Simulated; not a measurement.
# MoCl: results and run times by method

MoCl has 2 atoms, and is taken here with a charge of +1 and with spin multiplicity 9, which need not be its ground state. A run at the CCSD(T)/def2-QZVPP level (151 basis functions) needed 19 s, on one NVIDIA H100 GPU and 2 threads of an AMD EPYC 7R13 (Zen 3). Every run below took under a minute.

Neighbour distances: Mo–Cl 2.64 Å. Single points, computed with an electronic-structure code. Settings: unrestricted; core potential.

| Method | Basis | Energy (hartree) | Correlation energy (hartree) | Wall time | Hardware | Notes |
| --- | --- | --- | --- | --- | --- | --- |
| PBE | def2-SVP (49 functions) | −527.39326 | – | 3.7 s | 1 thread, Arm Neoverse V1 |  |
| r²SCAN | def2-SVP (49 functions) | −527.58023 | – | 18 s | 1 thread, Arm Neoverse V1 |  |
| HF | def2-SVP (49 functions) | −526.38299 | – | 0.99 s | 1 thread, Arm Neoverse V1 |  |
| B3LYP | def2-SVP (49 functions) | −527.59438 | – | 3.0 s | 1 thread, Arm Neoverse V1 |  |
| PBE0 | def2-SVP (49 functions) | −527.41240 | – | 3.4 s | 1 thread, Arm Neoverse V1 |  |
| ωB97M-V | def2-SVP (49 functions) | −527.44928 | – | 16 s | 1 thread, Arm Neoverse V1 |  |
| B2PLYP | def2-SVP (49 functions) | −527.23626 | – | 5.5 s | 1 thread, Arm Neoverse V1 | 9 frozen orbitals |
| RPA@PBE | def2-SVP (49 functions) | −526.67236 | −0.30405 | 6.5 s | 1 thread, Arm Neoverse V1 | 9 frozen orbitals |
| CCSD(T) | def2-SVP (49 functions) | −526.56030 | −0.17731 | 7.5 s | 1 thread, Arm Neoverse V1 | 9 frozen orbitals |
| CCSD(T) | def2-QZVPP (151 functions) | −526.85536 | −0.27139 | 19 s | 1 × NVIDIA H100 + 2 threads, AMD EPYC 7R13 (Zen 3) | 9 frozen orbitals |
| CCSDT(Q) | def2-SVP (49 functions) | −526.56090 | −0.17790 | 28 s | 1 thread, Arm Neoverse V1 | 9 frozen orbitals |

No ratio to PBE/def2-SVP is drawn for the higher levels, because of different hardware or settings or searches for a lower state. CCSDT(Q)/def2-SVP lies 0.60 millihartree below CCSD(T)/def2-SVP.

The CCSD(T)/def2-QZVPP run was launched with `dft run in.yaml --threads 2 --pin off --events-out ev --progress --plain --max-ram 24576MiB --backend cuda --devices 0, --max-vram 18GiB`.

Times are wall-clock times, each measured once on a shared host, where other jobs can slow it. Other jobs may have used the GPU too. The times of the program are those of a development build of December 2026. Unless noted, its times include a search for a lower state from other starts. Results belong to these settings; their convergence is not shown here.
